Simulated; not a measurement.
# How long does HSE06 take for Ti36O71F?

The system is a supercell of composition Ti36O71F with a charge of −1 per cell. A run at the HSE06 level (108 atoms, 1×1×1 shifted k mesh) finished in 72 s, on one NVIDIA GB300 GPU and 8 threads of an Arm Neoverse V2.

Cell: 108 atoms, edges of 11.311, 11.311 and 9.548 Å, angles of 90°, 11.31 Å³ per atom. Single point with forces, populations and analysis of states, run with an electronic-structure code. Settings: plane waves to 420 eV with PAW; a 1×1×1 shifted k mesh; no spin polarisation; symmetry off. HSE06 took 72 s on one NVIDIA GB300 GPU and 8 threads of an Arm Neoverse V2. Result: gap 0.28 eV, largest force 0.236 eV/Å.

At one k point in this cell, the results of HSE06 may be off.

Starting cell: 108 atoms, edges of 11.311, 11.311 and 9.548 Å, angles of 90°, 11.31 Å³ per atom. Its atoms' positions may differ from those above. Relaxation of the atoms, computed with an electronic-structure code. Further output: populations. Settings: plane waves to 420 eV with PAW; a 1×1×1 shifted k mesh; no spin polarisation; symmetry off. PBEsol took 16 s on one NVIDIA GB300 GPU and 8 threads of an Arm Neoverse V2. Result: gap 0.14 eV.

The HSE06 run was launched with `dft run in.yaml --threads 8 --pin off --max-ram 118750MiB --runs-dir r --events-out ev --progress --plain --backend cuda --devices 0,`.

Each time is the wall time of a single run on a shared host, where other jobs can slow it. Other jobs may have used the GPU too. The times of the program are those of a development build of December 2026. Gaps lie between the cell's highest filled and lowest empty level on the k mesh. The results hold for the settings shown, and need not be converged.
